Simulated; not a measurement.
# C2H10O2Si3 at 2 levels of theory: results, times and hardware

C2H10O2Si3 (SMILES CC(=O)[SiH2][SiH2]O[SiH3]) has 17 atoms, and is taken here as neutral and with spin multiplicity 1. A run at the r²SCAN-D4/def2-SVP level (160 basis functions) took 2.6 s, on 4 threads of an Arm Neoverse V1. Every run below took under ten seconds.

Neighbour distances include: Si–Si 2.30 Å, Si–O 1.61 to 1.63 Å, Si–C 1.93 Å, C–O 1.21 Å. Single points, computed with an electronic-structure code. Each run used 4 threads of an Arm Neoverse V1.
- r²SCAN-D4 (def2-SVP, 160 functions; no search from other starts): 2.6 s; energy −1100.54484 hartree
- HF (STO-3G, 57 functions): 0.28 s; energy −1085.15190 hartree

No cost ratio is given, since the runs differ in settings.

The r²SCAN-D4/def2-SVP run was launched with `dft run input.yaml --threads 4 --pin off --max-ram 7830MiB --events-out events.jsonl --progress --plain --runs-dir runs`.

Each time is the wall time of a single run on a shared host, where other jobs can slow it. The times of the program are those of a development build of December 2026. Unless noted, its times include a search for a lower state from other starts. Results belong to these settings; their convergence is not shown here.
